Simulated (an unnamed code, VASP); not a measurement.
# How long does r²SCANh take for MgW16Se36?

The system is a supercell of composition MgW16Se36 with a charge of −4 per cell. A run at the r²SCANh level (53 atoms, 1×1×1 k mesh) took 11 min in VASP, on one NVIDIA H100 GPU and 4 MPI ranks on an AMD EPYC 7R13 (Zen 3).

Cell: 53 atoms, edges of 9.750, 9.750 and 12.826 Å, angles of 90°, 90° and 120°, 19.92 Å³ per atom. Single points with forces and stress, computed with VASP 6.6.1. Settings: a 1×1×1 k mesh; no spin polarisation.

| Method | Basis | Largest force (eV/Å) | Wall time | Hardware | Notes |
| --- | --- | --- | --- | --- | --- |
| PBE | PAW (Mg, Se, W_sv), 520 eV | 0.065 | 10 min | 1 MPI rank, AMD EPYC (Zen 5) | also fields on a grid |
| r²SCANh | PAW (Mg, Se, W_sv), 580 eV | 0.525 | 11 min | 1 × NVIDIA H100 + 4 MPI ranks, AMD EPYC 7R13 (Zen 3) | PRECFOCK = Fast |

No ratio is drawn from the two times, since the runs differ in hardware and settings. The time of r²SCANh includes a first step with PBE, which took 2.3 min.

Cell: 53 atoms, edges of 9.750, 9.750 and 12.826 Å, angles of 90°, 90° and 120°, 19.92 Å³ per atom. Its atoms' positions may differ from those above. Single points with forces, run with the unnamed code. Settings: no spin polarisation. Hardware for each run: one NVIDIA H100 GPU and 2 threads of an AMD EPYC 7R13 (Zen 3).

| Method | Basis | k mesh | Gap (eV) | Largest force (eV/Å) |
| --- | --- | --- | --- | --- |
| PBE | PAW (an earlier set), 420 eV | 2×2×2 shifted | 0.08 | 0.564 |
| r²SCAN | PAW (an earlier set), 500 eV | 1×1×1 shifted | 0.46 | 0.436 |

Each step of the r²SCANh run was launched with `mpirun -np 4 vasp_gam > vasp.out`.

Times are wall-clock times, each measured once on a host shared with other jobs, which makes it rough. Other jobs may have used the GPU too. Gaps lie between the cell's highest filled and lowest empty level on the k mesh. The 1×1×1 mesh is coarse, and a denser one would cost more. Results belong to these settings; their convergence is not shown here.
